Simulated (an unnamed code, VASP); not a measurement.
# PbCl2 at 7 levels of theory: results, times and hardware

The system is a crystal of composition PbCl2. A run at the G₀W₀@PBE level (3 atoms, 6×6×4 k mesh) needed 7.7 min in the unnamed code, on 2 threads of an Arm Neoverse V2.

Cell: 3 atoms, space group P-3m1, edges of 4.338, 4.338 and 5.658 Å, angles of 90°, 90° and 120°, 30.73 Å³ per atom. Single points, run with the unnamed code. Settings: no spin polarisation.

| Method | Basis | k mesh | Gap (eV) | Pressure (GPa) | Largest force (eV/Å) | Wall time | Hardware | Notes |
| --- | --- | --- | --- | --- | --- | --- | --- | --- |
| PBE | PAW, 420 eV | 6×6×4 | 2.72 | 1.7 | 0.049 | 0.85 s | 4 threads, Arm Neoverse V1 | also forces and stress |
| r²SCAN | PAW, 500 eV | 12×12×4 | 3.08 | 0.7 | 0.007 | 9.5 s | 2 threads, Arm Neoverse V2 | also forces, stress, bands on a path and fields on a grid |
| HSE06 | PAW, 420 eV | 6×6×4 | 3.63 | 1.0 | 0.071 | 78 s | 2 threads, Arm Neoverse V2 | also forces, stress, bands on a path and fields on a grid |
| PBE0 | PAW, 420 eV | 6×6×4 | 4.33 | 1.0 | 0.076 | 78 s | 2 threads, Arm Neoverse V2 | also forces, stress, bands on a path and fields on a grid |
| G₀W₀@PBE | PAW, 420 eV | 6×6×4 | 4.04 | – | – | 7.7 min | 2 threads, Arm Neoverse V2 | 275 empty bands; screening to 120 eV; contour deformation |

No ratio to PBE is drawn for the higher levels, since the runs differ in hardware and settings. From PBE to HSE06 the gap goes from 2.72 to 3.63 eV. The 4.04 eV of G₀W₀@PBE is a quasiparticle gap; its starting point has 2.72 eV.

The cell is the same as above. Single points with forces and stress, computed with VASP 6.6.1. Settings: no spin polarisation.

| Method | Basis | k mesh | Gap (eV) | Pressure (GPa) | Largest force (eV/Å) |
| --- | --- | --- | --- | --- | --- |
| PBE | PAW (Cl, Pb_d), 500 eV | 6×6×4 | 2.72 | 1.6 | 0.049 |
| r²SCAN+rVV10 | PAW (Cl, Pb_d), 550 eV | 6×6×4 | 3.03 | 0.0 | 0.015 |
| HSE06 | PAW (Cl, Pb_d), 400 eV | 6×6×2 | 3.63 | 0.9 | 0.070 |

Starting cell: 3 atoms, space group P-3m1, edges of 4.358, 4.358 and 5.675 Å, angles of 90°, 90° and 120°, 31.11 Å³ per atom. Relaxations of cell and atoms, computed with the unnamed code. Settings: a 6×6×4 k mesh; no spin polarisation. Each run used 2 threads of an Arm Neoverse V2.

| Method | Basis | Relaxed volume (Å³/atom) | Gap (eV) | Wall time | Notes |
| --- | --- | --- | --- | --- | --- |
| PBE-D4 | PAW, 420 eV | 31.79 | 2.72 | 8.9 s | also fields on a grid |
| r²SCAN+rVV10 | PAW, 500 eV | 30.73 | 3.02 | 17 s |  |

No cost ratio is given, since the runs differ in settings.

The G₀W₀@PBE run was launched with `dft run input.yaml --threads 2 --pin off --max-ram 2211MiB --backend cpu --events-out ev --progress --plain --runs-dir out`.

Each time is the wall time of a single run on a shared host, where other jobs can slow it. The unnamed code was a development build of December 2026, and later builds may differ in speed. Gaps are read on the k mesh, which can miss the band edges. The results hold for the settings shown, and need not be converged.
